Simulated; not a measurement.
# Timings for C3HF: PBE, CCSD(T) and more

C3HF has 5 atoms, and is taken here as neutral and with spin multiplicity 1. A run at the CCSD(T)/def2-TZVPP level (138 basis functions) needed 6.0 s, on 2 threads of an Intel Xeon 6975P-C (Granite Rapids).

Neighbour distances: C–F 1.31 Å, C–C 1.27 to 1.32 Å, C–H 1.09 Å. Single points, run with an electronic-structure code. Settings: def2-TZVPP (138 functions). Each run used 2 threads of an Intel Xeon 6975P-C (Granite Rapids).
- PBE-D4: 0.65 s; energy −214.42604 hartree
- r²SCAN-D4: 1.1 s; energy −214.55031 hartree
- B3LYP-D4: 0.65 s; energy −214.67096 hartree
- PBE0-D4: 0.70 s; energy −214.42184 hartree, HOMO–LUMO gap 4.53 eV
- ωB97M-V: 1.9 s; energy −214.59862 hartree
- CCSD(T) (4 frozen orbitals): 6.0 s; energy −214.25584 hartree, correlation energy −0.72348 hartree

On like hardware and at like settings, ωB97M-V took about 1.8 times as long as r²SCAN-D4, and CCSD(T) about 5.7 times. No ratio to r²SCAN-D4 is drawn for B3LYP-D4 or PBE0-D4, because of a very short run.

The CCSD(T) run was launched with `dft run in.yaml --threads 2 --pin off --events-out ev --progress --plain --max-ram 4352MiB`.

Each time is the wall time of a single run on a host shared with other jobs, which makes it rough. The program was a development build of December 2026, and later builds may differ in speed. Unless noted, its times include a search for a lower state from other starts. The results hold for the settings shown, and need not be converged.
